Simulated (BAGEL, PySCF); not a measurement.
# How long does CCSD(T) take for C2HAlClF?

C2HAlClF has 6 atoms, and is taken here with a charge of +1 and with spin multiplicity 2. A run at the CCSD(T)/ANO-RCC-VDZP level (83 basis functions) needed 3.0 min in PySCF, on 1 thread of an Arm Neoverse V1.

Neighbour distances include: Al–Cl 2.07 Å, Al–F 1.64 Å, Al–C 1.88 Å, C–C 1.21 Å. Single point, run with PySCF 2.14.0. Settings: ANO-RCC-VDZP (83 functions); unrestricted; sfX2C. CCSD(T) (13 frozen orbitals) took 3.0 min on 1 thread of an Arm Neoverse V1. Result: energy −879.58574 hartree, correlation energy −0.63693 hartree.

The geometry is the same as above. Single point, run with BAGEL 1.2.2. Settings: cc-pVDZ (83 functions); restricted open-shell; density fitting with qzvpp-jkfit. HF took 4.8 s on 1 thread of an Arm Neoverse V1. Result: energy −876.92157 hartree.

The CCSD(T)/ANO-RCC-VDZP run was launched with `OMP_NUM_THREADS=1 python calc.py`.

Times are wall-clock times, each measured once on a host shared with other jobs, which makes it rough. The results hold for the settings shown, and need not be converged.
